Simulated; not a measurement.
# Ti2S2: results and run times by method

Ti2S2 has 4 atoms, and is taken here with a charge of +1 and with spin multiplicity 4, which need not be its ground state. A run at the CCSD(T)/def2-TZVP level (164 basis functions) took 81 s, on 4 threads of an Arm Neoverse V2, building on an earlier run.

Neighbour distances: Ti–Ti 2.72 Å, Ti–S 2.26 Å. Single points, run with an electronic-structure code. Settings: def2-TZVP (164 functions); unrestricted; no search from other starts; started from an earlier run. Hardware for each run: 4 threads of an Arm Neoverse V2.
- PBE-D4: 4.9 s; energy −2494.44149 hartree
- r²SCAN-D4: 15 s; energy −2495.10162 hartree
- HF: 10 s; energy −2491.82907 hartree
- HSE06-D4: 19 s; energy −2494.49393 hartree
- PBE0-D4: 18 s; energy −2494.52404 hartree
- CCSD(T) (20 frozen orbitals): 81 s; energy −2492.87019 hartree, correlation energy −1.04112 hartree

No ratio to PBE-D4 is drawn for the higher levels, because of different settings or a start from an earlier run. The T1 diagnostic reaches 0.057, so coupled cluster is less dependable here than usual.

The CCSD(T) run was launched with `dft run in.yaml --threads 4 --pin off --events-out ev --progress --plain --max-ram 4787MiB`.

Times are wall-clock times, each measured once on a host shared with other jobs, which makes it rough. The times of the program are those of a development build of December 2026. The results hold for the settings shown, and need not be converged.
